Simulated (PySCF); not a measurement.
# C2H7FGeS: results and run times by method

C2H7FGeS (SMILES C[S][GeH]([CH3])[F]) has 12 atoms, and is taken here as neutral and with spin multiplicity 1. A TDDFT calculation at the PBE0/def2-SVPD level (184 basis functions) needed 13 s in PySCF, on 1 thread of an AMD EPYC 9R14 (Zen 4).

Neighbour distances include: Ge–S 2.22 Å, Ge–F 1.78 Å, Ge–C 1.98 Å, C–S 1.83 Å. TDDFT calculations with polarisability, computed with PySCF 2.14.0 (with in-house routines). Settings: density fitting.

| Method | Basis | Lowest singlet excitation (eV) | HOMO–LUMO gap (eV) | Wall time | Hardware | Notes |
| --- | --- | --- | --- | --- | --- | --- |
| PBE0 | def2-SVPD (184 functions) | 5.51 | 6.94 | 13 s | 1 thread, AMD EPYC 9R14 (Zen 4) | 6 singlets and 2 triplets |
| ωB97X | ANO-RCC-VDZP (122 functions) | 5.73 | 11.27 | 26 s | 1 thread, Arm Neoverse N1 | 6 singlets; Tamm–Dancoff |

No ratio is drawn from the two times, since the runs differ in hardware and settings.

Each time is the wall time of a single run on a shared host, where other jobs can slow it. The results hold for the settings shown, and need not be converged.
